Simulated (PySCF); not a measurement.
# C7H20Si2: results and run times by method

C7H20Si2 (SMILES CCC([SiH3])CC([SiH3])CC) has 29 atoms, and is taken here as neutral and with spin multiplicity 1. An NMR calculation at the PBE0/pcSseg-1 level (267 basis functions) finished in 1.8 min in PySCF, on 1 thread of an Arm Neoverse N1.

Neighbour distances: Si–C 1.91 Å, C–C 1.52 to 1.53 Å, Si–H 1.46 to 1.47 Å, C–H 1.09 to 1.10 Å. NMR calculations, run with PySCF 2.14.0 (with in-house routines). Settings: density fitting. Each one ran with 1 thread of an Arm Neoverse N1.
- B97-D (6-31G*, 174 functions): 88 s; mean C shielding 163.6 ppm, mean H shielding 30.34 ppm, HOMO–LUMO gap 7.17 eV
- PBE0 (pcSseg-1, 267 functions): 1.8 min; mean C shielding 159.2 ppm, mean H shielding 29.73 ppm, HOMO–LUMO gap 8.87 eV

No ratio is drawn from the two times, since the runs differ in settings.

Times are wall-clock times, each measured once on a host shared with other jobs, which makes it rough. The results hold for the settings shown, and need not be converged.
